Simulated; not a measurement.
# What PBE and HSE06 cost for Hf32PO63

The system is a supercell of composition Hf32PO63 with a charge of −1 per cell. A run at the HSE06 level (96 atoms, 1×1×1 k mesh) finished in 70 s, on one NVIDIA H100 GPU and 4 threads of an AMD EPYC 7R13 (Zen 3). Every run below took under five minutes.

Cell: 96 atoms, edges of 10.192, 10.353 and 10.541 Å, angles of 90°, 99.6° and 90°, 11.42 Å³ per atom. Single points with forces, populations and analysis of states, run with an electronic-structure code. Settings: no spin polarisation. Hardware for each run: one NVIDIA H100 GPU and 4 threads of an AMD EPYC 7R13 (Zen 3).

| Method | Basis | k mesh | Gap (eV) | Largest force (eV/Å) | Wall time | Notes |
| --- | --- | --- | --- | --- | --- | --- |
| PBE | PAW, 420 eV | 1×1×1 shifted | 2.57 | 0.187 | 5.7 s | symmetry off |
| r²SCAN | PAW, 500 eV | 1×1×1 shifted | 2.92 | 0.175 | 9.8 s | symmetry off |
| HSE06 | PAW, 420 eV | 1×1×1 | 3.45 | 0.225 | 70 s |  |
| PBE0 | PAW, 420 eV | 1×1×1 shifted | 4.43 | 0.226 | 89 s | symmetry off |

No ratio to PBE is drawn for r²SCAN, HSE06 or PBE0, because of different settings or a GPU on a shared host. From PBE to PBE0 the gap goes from 2.57 to 4.43 eV.

Another structure of this composition, at the start: 96 atoms, edges of 10.457, 10.035 and 10.083 Å, angles of 90°, 11.02 Å³ per atom. Relaxation of the atoms, computed with an electronic-structure code. Further output: populations and analysis of states. Settings: plane waves to 420 eV with PAW; a 1×1×1 shifted k mesh; no spin polarisation; symmetry off. HSE06 took 80 s on one NVIDIA GB200 GPU and 8 threads of an Arm Neoverse V2. Result: gap 3.65 eV.

The HSE06 (single point) run was launched with `dft run in.yaml --threads 4 --pin off --max-ram 42750MiB --runs-dir r --events-out ev --progress --plain --backend cuda --devices 0, --max-vram 37GiB`.

Times are wall-clock times, each measured once on a host shared with other jobs, which makes it rough. Other jobs may have used the GPU too. The program was a development build of December 2026, and later builds may differ in speed. Gaps lie between the cell's highest filled and lowest empty level on the k mesh. The results hold for the settings shown, and need not be converged.
